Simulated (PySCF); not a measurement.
# What ωB97X-D and PBE0 cost for C5H8F4

C5H8F4 (SMILES CC(F)C(F)(F)C(C)F) has 17 atoms, and is taken here as neutral and with spin multiplicity 1. An NMR calculation at the PBE0/pcSseg-1 level (193 basis functions) took 30 s in PySCF, on 1 thread of an Arm Neoverse V1. Every run below took under a minute.

Neighbour distances: C–F 1.36 to 1.38 Å, C–C 1.52 to 1.54 Å, C–H 1.09 to 1.10 Å. NMR calculations, computed with PySCF 2.14.0 (with in-house routines). Settings: pcSseg-1 (193 functions); density fitting. Hardware for each run: 1 thread of an Arm Neoverse V1.

| Method | Mean C shielding (ppm) | Mean H shielding (ppm) | HOMO–LUMO gap (eV) | Wall time | Notes |
| --- | --- | --- | --- | --- | --- |
| PBE0 | 117.7 | 29.26 | 10.53 | 30 s |  |
| ωB97X-D | 117.3 | 29.30 | 14.48 | 49 s | continuum solvent, cyclohexane |

No cost ratio is given, since the runs differ in settings.

Times are wall-clock times, each measured once on a host shared with other jobs, which makes it rough. Results belong to these settings; their convergence is not shown here.
